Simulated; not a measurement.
# SnSiH5OF: results and run times by method

SnSiH5OF (SMILES O[SiH](F)[SnH3]) has 9 atoms, and is taken here as neutral and with spin multiplicity 1. A run at the CCSD(T)/def2-SVP level (97 basis functions) needed 8.4 s, on 1 thread of an Intel Xeon 6975P-C (Granite Rapids). Every run below took under ten seconds.

Neighbour distances include: Sn–Si 2.56 Å, Si–F 1.63 Å, Si–O 1.66 Å, Sn–H 1.71 Å. Single points, run with an electronic-structure code. Settings: core potential. Each one ran with 1 thread of an Intel Xeon 6975P-C (Granite Rapids).

| Method | Basis | Energy (hartree) | Correlation energy (hartree) | HOMO–LUMO gap (eV) | Dipole (D) | Wall time | Notes |
| --- | --- | --- | --- | --- | --- | --- | --- |
| PBE0 | def2-TZVPD (224 functions) | −681.75665 | – | 7.46 | 1.60 | 8.4 s | also forces |
| MP2 | def2-TZVPP (224 functions) | −680.63684 | −0.94833 | – | – | 5.7 s | 11 frozen orbitals |
| CCSD(T) | def2-SVP (97 functions) | −679.97778 | −0.63902 | – | – | 8.4 s | 11 frozen orbitals |

No ratio to PBE0/def2-TZVPD is drawn for MP2/def2-TZVPP or CCSD(T)/def2-SVP, since the runs differ in settings.

Another geometry was used too. Neighbour distances include: Sn–Si 2.49 Å, Si–F 1.60 Å, Si–O 1.61 Å, Sn–H 1.66 Å. Single point, run with an electronic-structure code. Settings: def2-SVP (97 functions); no search from other starts; core potential. r²SCAN-D4 took 1.6 s on 1 thread of an Intel Xeon 6975P-C (Granite Rapids). Result: energy −681.67307 hartree, HOMO–LUMO gap 6.47 eV.

The CCSD(T)/def2-SVP run was launched with `dft run input.yaml --threads 1 --pin off --max-ram 2610MiB --events-out events.jsonl --progress --plain --runs-dir runs`.

Each time is the wall time of a single run on a host shared with other jobs, which makes it rough. The times of the program are those of a development build of December 2026. Unless noted, its times include a search for a lower state from other starts. Results belong to these settings; their convergence is not shown here.
